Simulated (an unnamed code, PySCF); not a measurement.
# The cost of calculations on C6H9ClS

C6H9ClS (SMILES CC1CCC(=S)C1Cl) has 17 atoms, and is taken here as neutral and with spin multiplicity 1. A run at the CCSD(T)/def2-SVP level (165 basis functions) finished in 54 s in the unnamed code, on 4 threads of an Arm Neoverse V2.

Neighbour distances: C–Cl 1.83 Å, C–S 1.62 Å, C–C 1.52 to 1.55 Å, C–H 1.10 Å. Single points, computed with the unnamed code. Hardware for each run: 4 threads of an Arm Neoverse V2.
- MP2 (def2-TZVPP, 396 functions; 16 frozen orbitals): 16 s; energy −1090.93845 hartree, correlation energy −1.37115 hartree
- CCSD(T) (def2-SVP, 165 functions; 16 frozen orbitals): 54 s; energy −1090.23764 hartree, correlation energy −1.21772 hartree

No cost ratio is given, since the runs differ in settings.

Another geometry was used too. Neighbour distances: C–Cl 1.80 Å, C–S 1.62 Å, C–C 1.49 to 1.54 Å, C–H 1.09 Å. TDDFT calculation with polarisability and fields on a grid, computed with PySCF 2.14.0 (with in-house routines). Settings: def2-SVPD (246 functions); density fitting; PBE0 (6 singlets and 2 triplets). Result: lowest singlet excitation 2.28 eV, HOMO–LUMO gap 3.99 eV.

Another geometry was used too. Neighbour distances: C–Cl 1.79 Å, C–S 1.62 Å, C–C 1.49 to 1.53 Å, C–H 1.09 Å. Single point, computed with the unnamed code. Settings: def2-SVP (165 functions); no search from other starts. r²SCAN-D4 took 2.3 s on 4 threads of an Arm Neoverse V2. Result: energy −1091.80341 hartree.

The CCSD(T)/def2-SVP run was launched with `dft run input.yaml --threads 4 --pin off --max-ram 7830MiB --events-out events.jsonl --progress --plain --runs-dir runs`.

Each time is the wall time of a single run on a shared host, where other jobs can slow it. The times of the unnamed code are those of a development build of December 2026. Unless noted, its times include a search for a lower state from other starts. Results belong to these settings; their convergence is not shown here.
